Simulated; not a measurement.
# Timings for C2H11BN2Si: HF and r²SCAN

C2H11BN2Si (SMILES BN[SiH](N)CC) has 17 atoms, and is taken here as neutral and with spin multiplicity 1. A run at the r²SCAN-D4/def2-SVP level (143 basis functions) took 0.86 s, on 4 threads of an Intel Xeon 6975P-C (Granite Rapids).

Neighbour distances include: Si–N 1.72 to 1.75 Å, Si–C 1.90 Å, C–C 1.52 Å, B–N 1.39 Å. Single points, computed with an electronic-structure code. Hardware for each run: 4 threads of an Intel Xeon 6975P-C (Granite Rapids).
- r²SCAN-D4 (def2-SVP, 143 functions; no search from other starts): 0.86 s; energy −506.35459 hartree
- HF (STO-3G, 45 functions): 0.12 s; energy −498.78107 hartree

No ratio is drawn from the two times, since the runs differ in settings.

The r²SCAN-D4/def2-SVP run was launched with `dft run input.yaml --threads 4 --pin off --max-ram 7830MiB --events-out events.jsonl --progress --plain --runs-dir runs`.

Times are wall-clock times, each measured once on a shared host, where other jobs can slow it. The times of the program are those of a development build of December 2026. Unless noted, its times include a search for a lower state from other starts. The results hold for the settings shown, and need not be converged.
